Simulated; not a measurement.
# CH3FOS2 at 3 levels of theory: results, times and hardware

CH3FOS2 (SMILES FCOSS) has 8 atoms, and is taken here as neutral and with spin multiplicity 1. A run at the CCSD(T)/def2-SVP level (93 basis functions) finished in 9.6 s, on 1 thread of an Arm Neoverse V2. Every run below took under ten seconds.

Neighbour distances include: S–S 2.06 Å, S–O 1.72 Å, C–F 1.37 Å, C–O 1.40 Å. Single points, run with an electronic-structure code. Each run used 1 thread of an Arm Neoverse V2.

| Method | Basis | Energy (hartree) | Correlation energy (hartree) | Wall time | Notes |
| --- | --- | --- | --- | --- | --- |
| MP2 | def2-TZVPP (219 functions) | −1010.06574 | −1.00638 | 7.2 s | 13 frozen orbitals |
| CCSD(T) | def2-SVP (93 functions) | −1009.34102 | −0.83343 | 9.6 s | 13 frozen orbitals |

No ratio is drawn from the two times, since the runs differ in settings.

Another geometry was used too. Neighbour distances include: S–S 2.02 Å, S–O 1.65 Å, C–F 1.35 Å, C–O 1.39 Å. Single point, computed with an electronic-structure code. Settings: def2-SVP (93 functions); no search from other starts. r²SCAN-D4 took 2.5 s on 1 thread of an Arm Neoverse V2. Result: energy −1010.75192 hartree.

The CCSD(T)/def2-SVP run was launched with `dft run input.yaml --threads 1 --pin off --max-ram 2610MiB --events-out events.jsonl --progress --plain --runs-dir runs`.

Each time is the wall time of a single run on a shared host, where other jobs can slow it. The times of the program are those of a development build of December 2026. Unless noted, its times include a search for a lower state from other starts. Results belong to these settings; their convergence is not shown here.
